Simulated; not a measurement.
# How long does CCSD(T) take for CH4Cl3NSn?

CH4Cl3NSn (SMILES C[NH][Sn]([Cl])([Cl])[Cl]) has 10 atoms, and is taken here as neutral and with spin multiplicity 1. A run at the CCSD(T)/def2-SVP level (128 basis functions) finished in 7.5 s, on 4 threads of an Intel Xeon 6975P-C (Granite Rapids). Every run below took under ten seconds.

Neighbour distances include: Sn–Cl 2.30 to 2.31 Å, Sn–N 1.99 Å, C–N 1.46 Å, N–H 1.01 Å. Single points, run with an electronic-structure code. Settings: core potential. Each run used 4 threads of an Intel Xeon 6975P-C (Granite Rapids).

| Method | Basis | Energy (hartree) | Correlation energy (hartree) | HOMO–LUMO gap (eV) | Dipole (D) | Wall time | Notes |
| --- | --- | --- | --- | --- | --- | --- | --- |
| LDA | def2-TZVPP (294 functions) | −1684.76847 | – | 2.94 | – | 1.3 s |  |
| BLYP-D4 | def2-TZVPP (294 functions) | −1690.30574 | – | 3.05 | – | 1.9 s |  |
| B97M-V | def2-TZVPP (294 functions) | −1690.02870 | – | 3.77 | – | 7.0 s |  |
| r²SCAN-D4 | def2-TZVPP (294 functions) | −1690.33026 | – | 3.58 | 2.93 | 4.0 s | also forces |
| CAM-B3LYP-D4 | def2-TZVPP (294 functions) | −1690.37638 | – | 7.81 | – | 4.1 s |  |
| HSE06-D4 | def2-TZVPP (294 functions) | −1689.81023 | – | 4.63 | – | 3.9 s |  |
| PBE0-D4 | def2-TZVPP (294 functions) | −1689.84037 | – | 5.40 | – | 3.6 s |  |
| B2PLYP | def2-TZVPP (294 functions) | −1689.71104 | – | – | – | 6.0 s | 21 frozen orbitals |
| MP2 | def2-TZVPP (294 functions) | −1687.98616 | −1.26491 | – | – | 4.2 s | 21 frozen orbitals |
| RPA@PBE | def2-TZVPP (294 functions) | −1688.62318 | −1.98358 | – | – | 5.5 s | 21 frozen orbitals |
| CCSD(T) | def2-SVP (128 functions) | −1687.01536 | −0.89315 | – | – | 7.5 s | 21 frozen orbitals |

On like hardware and at like settings, B2PLYP/def2-TZVPP took about 4.6 times as long as LDA/def2-TZVPP, MP2/def2-TZVPP about 3.2 times and RPA@PBE/def2-TZVPP about 4.2 times. No ratio to LDA/def2-TZVPP is drawn for r²SCAN-D4/def2-TZVPP or CCSD(T)/def2-SVP, since the runs differ in settings.

The CCSD(T)/def2-SVP run was launched with `dft run in.yaml --threads 4 --pin off --events-out ev --progress --plain --max-ram 11315MiB`.

Times are wall-clock times, each measured once on a shared host, where other jobs can slow it. The program was a development build of December 2026, and later builds may differ in speed. Unless noted, its times include a search for a lower state from other starts. Results belong to these settings; their convergence is not shown here.
